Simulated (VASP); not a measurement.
What PBE and r²SCAN cost for Cd6Se6

The system is a supercell of composition Cd6Se6. A run at the r²SCAN level (12 atoms, 9×9×2 k mesh) took 23 min in VASP, with 1 MPI rank on an Intel Xeon.

Cell: 12 atoms, edges of 4.337, 4.337 and 21.248 Å, angles of 90°, 90° and 120°, 28.85 Å³ per atom. Single point with forces and stress, run with VASP 6.6.1. Settings: plane waves to 440 eV with PAW (Cd, Se); a 9×9×2 k mesh; no spin polarisation. r²SCAN took 23 min with 1 MPI rank on an Intel Xeon. Result: gap 1.03 eV, pressure 0.1 GPa.

The time of r²SCAN includes a first step with PBE, which took 5.7 min.

Another structure of this composition: 12 atoms, edges of 4.381, 4.381 and 21.464 Å, angles of 90°, 90° and 120°, 29.74 Å³ per atom. Single point with forces and stress, run with VASP 6.6.1. Settings: plane waves to 400 eV with PAW (Cd, Se); a 9×9×2 k mesh; no spin polarisation. PBE took 6.1 min with 1 MPI rank on an AMD EPYC (Zen 5). Result: gap 0.49 eV, pressure −0.1 GPa.

Each step of the r²SCAN run was launched with:
    mpirun -np 1 vasp_std > vasp.out

Times are wall-clock times, each measured once on a host shared with other jobs, which makes it rough. Gaps lie between the cell's highest filled and lowest empty level on the k mesh. The results hold for the settings shown, and need not be converged.
